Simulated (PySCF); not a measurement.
# What BLYP and TPSSh cost for Tb2I6

Tb2I6 has 8 atoms, and is taken here as neutral and with spin multiplicity 1. A run at the TPSSh level (222 basis functions) needed 49 s in PySCF, on 4 threads of an Arm Neoverse V1, building on an earlier run. Every run below took under a minute.

Neighbour distances: Tb–Tb 4.34 Å, Tb–I 2.85 to 3.08 Å. Single points with forces, computed with PySCF 2.14.0. Settings: Tb lcecp-1-SVP with ECP54, I def2-SVP with ECP28 (222 functions); density fitting; 8 f electrons in the core, outside the multiplicity; started from an earlier run. Each one ran with 4 threads of an Arm Neoverse V1.

| Method | Energy (hartree) | HOMO–LUMO gap (eV) | Wall time |
| --- | --- | --- | --- |
| BLYP | −1859.30543 | 2.67 | 27 s |
| BP86 | −1860.63394 | 2.71 | 27 s |
| TPSS | −1859.05327 | 2.96 | 32 s |
| TPSSh | −1859.16762 | 3.62 | 49 s |

No ratio to BLYP is drawn for TPSS or TPSSh, because of a start from an earlier run.

The TPSSh run was launched with `OMP_NUM_THREADS=4 python run.py`.

Each time is the wall time of a single run on a host shared with other jobs, which makes it rough. Results belong to these settings; their convergence is not shown here.
